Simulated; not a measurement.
# C6H6ClNO: results and run times by method

C6H6ClNO (SMILES COc1ncccc1Cl) has 15 atoms, and is taken here as neutral and with spin multiplicity 1. A run at the CCSD(T)/def2-SVP level (160 basis functions) needed 2.6 min, on 2 threads of an Arm Neoverse V1. Every run below took under five minutes.

Neighbour distances include: C–Cl 1.74 Å, C–O 1.34 to 1.43 Å, C–N 1.33 to 1.35 Å, C–C 1.40 to 1.42 Å. Single points, run with an electronic-structure code. Each one ran with 2 threads of an Arm Neoverse V1.
- MP2 (def2-TZVPP, 374 functions; 13 frozen orbitals): 36 s; energy −821.21636 hartree, correlation energy −1.57318 hartree
- CCSD(T) (def2-SVP, 160 functions; 13 frozen orbitals): 2.6 min; energy −820.44482 hartree, correlation energy −1.36587 hartree

No cost ratio is given, since the runs differ in settings.

Another geometry was used too. Neighbour distances include: C–Cl 1.72 Å, C–O 1.34 to 1.42 Å, C–N 1.32 to 1.33 Å, C–C 1.38 to 1.41 Å. Single point, run with an electronic-structure code. Settings: def2-SVP (160 functions); no search from other starts. r²SCAN-D4 took 6.0 s on 2 threads of an Arm Neoverse V1. Result: energy −821.77854 hartree, HOMO–LUMO gap 4.28 eV.

The CCSD(T)/def2-SVP run was launched with `dft run input.yaml --threads 2 --pin off --max-ram 5220MiB --events-out events.jsonl --progress --plain --runs-dir runs`.

Times are wall-clock times, each measured once on a host shared with other jobs, which makes it rough. The program was a development build of December 2026, and later builds may differ in speed. Unless noted, its times include a search for a lower state from other starts. The results hold for the settings shown, and need not be converged.
